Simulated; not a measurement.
# Timings for As3Se: PBE, CCSD(T) and more

As3Se has 4 atoms, and is taken here with a charge of +1 and with spin multiplicity 1. A run at the CCSD(T)/def2-SVP level (128 basis functions) needed 20 s, on 4 threads of an Arm Neoverse V1, building on an earlier run. Every run below took under a minute.

Neighbour distances: As–Se 2.41 to 2.56 Å, As–As 2.42 Å. Single points, run with an electronic-structure code. Settings: no search from other starts; started from an earlier run. Each run used 4 threads of an Arm Neoverse V1.

| Method | Basis | Energy (hartree) | Correlation energy (hartree) | HOMO–LUMO gap (eV) | Wall time | Notes |
| --- | --- | --- | --- | --- | --- | --- |
| PBE-D4 | def2-TZVP (192 functions) | −9107.60093 | – | 0.42 | 2.8 s | also forces |
| r²SCAN-D4 | def2-TZVP (192 functions) | −9108.89672 | – | 0.53 | 5.5 s |  |
| HF | def2-TZVP (192 functions) | −9102.16640 | – | 5.84 | 5.5 s |  |
| BHLYP-D4 | def2-TZVP (192 functions) | −9108.86202 | – | 3.08 | 6.0 s |  |
| PBE0-D4 | def2-TZVP (192 functions) | −9107.84001 | – | 1.76 | 5.5 s |  |
| CCSD(T) | def2-SVP (128 functions) | −9101.98091 | −0.96253 | – | 20 s | 36 frozen orbitals |

No ratio to PBE-D4/def2-TZVP is drawn for the higher levels, since the runs differ in settings.

The CCSD(T)/def2-SVP run was launched with `dft run in.yaml --threads 4 --pin off --events-out ev --progress --plain --max-ram 4787MiB`.

Each time is the wall time of a single run on a host shared with other jobs, which makes it rough. The program was a development build of December 2026, and later builds may differ in speed. Results belong to these settings; their convergence is not shown here.
